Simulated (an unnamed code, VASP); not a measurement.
# LuBiF6 at 2 levels of theory: results, times and hardware

The system is a periodic cell of composition LuBiF6. A relaxation of cell and atoms at the r²SCAN+rVV10 level (8 atoms, 4×4×4 k mesh) needed 41 min in VASP, with 1 MPI rank on an Intel Xeon.

Starting cell: 8 atoms, edges of 6.204 Å, angles of 60.1°, 21.15 Å³ per atom. Relaxation of cell and atoms, run with VASP 6.6.1. Settings: plane waves to 600 eV with PAW (Bi_d, F, Lu); a 4×4×4 k mesh; no spin polarisation. r²SCAN+rVV10 took 41 min with 1 MPI rank on an Intel Xeon. Result: relaxed volume 21.23 Å³/atom, gap 5.66 eV.

The time of r²SCAN+rVV10 includes a first step with PBE, which took 2.4 min.

Starting cell: 8 atoms, space group P1, edges of 6.166, 6.244 and 6.055 Å, angles of 59.4°, 60.7° and 60.2°, 20.65 Å³ per atom. Relaxation of cell and atoms, run with the unnamed code. Settings: plane waves to 420 eV with PAW; a 4×4×4 k mesh; no spin polarisation. PBEsol result: relaxed volume 21.14 Å³/atom, gap 5.13 eV.

Each step of the r²SCAN+rVV10 run was launched with `mpirun -np 1 vasp_std > vasp.out`.

Times are wall-clock times, each measured once on a host shared with other jobs, which makes it rough. The unnamed code was a development build of December 2026. Gaps are read on the k mesh, which can miss the band edges. The results hold for the settings shown, and need not be converged.
